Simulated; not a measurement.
# What r²SCAN and CCSD(T) cost for C3NaO

C3NaO has 5 atoms, and is taken here as neutral and with spin multiplicity 2. A run at the CCSD(T)/def2-SVP level (71 basis functions) finished in 29 s, on 1 thread of an Arm Neoverse N1. Every run below took under a minute.

Neighbour distances: Na–O 2.30 Å, Na–C 2.39 to 2.44 Å, C–O 1.24 Å, C–C 1.36 to 1.47 Å. Single points, computed with an electronic-structure code. Settings: unrestricted. Hardware for each run: 1 thread of an Arm Neoverse N1.
- MP2 (def2-TZVPP, 156 functions; 5 frozen orbitals): 10 s; energy −351.09743 hartree, correlation energy −0.82873 hartree
- CCSD(T) (def2-SVP, 71 functions; 5 frozen orbitals): 29 s; energy −350.56628 hartree, correlation energy −0.58049 hartree

No cost ratio is given, since the runs differ in settings.

Another geometry was used too. Neighbour distances: Na–O 2.15 Å, Na–C 2.23 to 2.28 Å, C–O 1.21 Å, C–C 1.37 to 1.48 Å. Single point, computed with an electronic-structure code. Settings: def2-SVP (71 functions); unrestricted; no search from other starts. r²SCAN-D4 took 7.8 s on 1 thread of an Arm Neoverse N1. Result: energy −351.37133 hartree.

The CCSD(T)/def2-SVP run was launched with `dft run input.yaml --threads 1 --pin off --max-ram 2610MiB --events-out events.jsonl --progress --plain --runs-dir runs`.

Each time is the wall time of a single run on a shared host, where other jobs can slow it. The times of the program are those of a development build of December 2026. Unless noted, its times include a search for a lower state from other starts. The results hold for the settings shown, and need not be converged.
